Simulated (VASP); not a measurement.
# SiSb at 2 levels of theory: results, times and hardware

The system is a crystal of composition SiSb. A run at the r²SCAN level (8 atoms, 6×9×5 k mesh) needed 8.7 min in VASP, with 1 MPI rank on an Intel Xeon.

Cell: 8 atoms, space group Pnma, edges of 6.286, 3.631 and 7.094 Å, angles of 90°, 20.24 Å³ per atom. Single points with forces and stress, run with VASP 6.6.1. Settings: no spin polarisation.

| Method | Basis | k mesh | Gap (eV) | Pressure (GPa) | Largest force (eV/Å) | Wall time | Hardware | Notes |
| --- | --- | --- | --- | --- | --- | --- | --- | --- |
| RPBE | PAW (Sb, Si), 500 eV | 3×5×3 | none | 13.8 | 0.357 | 32 s | 1 MPI rank, AMD EPYC (Zen 5) |  |
| r²SCAN | PAW (Sb, Si), 550 eV | 6×9×5 | none | 11.3 | 0.420 | 8.7 min | 1 MPI rank, Intel Xeon | also fields on a grid |

No cost ratio is given, since the runs differ in hardware and settings. The time of r²SCAN includes a first step with PBE, which took 2.3 min.

Each step of the r²SCAN run was launched with `mpirun -np 1 vasp_std > vasp.out`.

Times are wall-clock times, each measured once on a host shared with other jobs, which makes it rough. The results hold for the settings shown, and need not be converged.
